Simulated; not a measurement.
What HF and r²SCAN cost for C2H3ClF2Zn

C2H3ClF2Zn (SMILES C[C](F)(Cl)[Zn][F]) has 9 atoms, and is taken here as neutral and with spin multiplicity 1. A run at the r²SCAN-D4/def2-SVP level (120 basis functions) finished in 5.1 s, on 2 threads of an AMD EPYC 7R43 (Zen 3). Every run below took under ten seconds.

Neighbour distances include: Zn–F 1.74 Å, Zn–C 2.04 Å, C–Cl 1.77 Å, C–F 1.37 Å. Single points, run with an electronic-structure code. Hardware for each run: 2 threads of an AMD EPYC 7R43 (Zen 3).

Method     Basis                     Energy (hartree)  HOMO–LUMO gap (eV)  Wall time  Notes
r²SCAN-D4  def2-SVP (120 functions)  −2516.50429       3.39                5.1 s      no search from other starts
HF         STO-3G (50 functions)     −2484.50693       –                   3.6 s

No ratio is drawn from the two times, since the runs differ in settings.

The r²SCAN-D4/def2-SVP run was launched with:
    dft run input.yaml --threads 2 --pin off --max-ram 4350MiB --events-out events.jsonl --progress --plain --runs-dir runs

Each time is the wall time of a single run on a host shared with other jobs, which makes it rough. The program was a development build of December 2026, and later builds may differ in speed. Unless noted, its times include a search for a lower state from other starts. Results belong to these settings; their convergence is not shown here.
